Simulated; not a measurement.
# Timings for GaN2H4Br: r²SCAN and PBE0

GaN2H4Br (SMILES [NH2][Ga]([NH2])[Br]) has 8 atoms, and is taken here as neutral and with spin multiplicity 3, which need not be its ground state. A run at the PBE0/def2-TZVPD level (221 basis functions) needed 61 s, on 2 threads of an Arm Neoverse V1. Every run below took under five minutes.

Neighbour distances: Ga–Br 2.29 Å, Ga–N 1.80 Å, N–H 1.01 Å. Single point, computed with an electronic-structure code. Settings: def2-TZVPD (221 functions); unrestricted. PBE0 took 61 s on 2 threads of an Arm Neoverse V1. Result: energy −4610.21797 hartree.

Another geometry was used too. Neighbour distances: Ga–Br 2.26 Å, Ga–N 1.82 Å, N–H 1.01 Å. Single point, run with an electronic-structure code. Settings: def2-SVP (112 functions); unrestricted; no search from other starts. r²SCAN-D4 took 6.9 s on 2 threads of an Arm Neoverse V1. Result: energy −4610.12116 hartree.

The PBE0/def2-TZVPD run was launched with `dft run input.yaml --threads 2 --pin off --max-ram 5220MiB --events-out events.jsonl --progress --plain --runs-dir runs`.

Times are wall-clock times, each measured once on a shared host, where other jobs can slow it. The program was a development build of December 2026, and later builds may differ in speed. Unless noted, its times include a search for a lower state from other starts. Results belong to these settings; their convergence is not shown here.
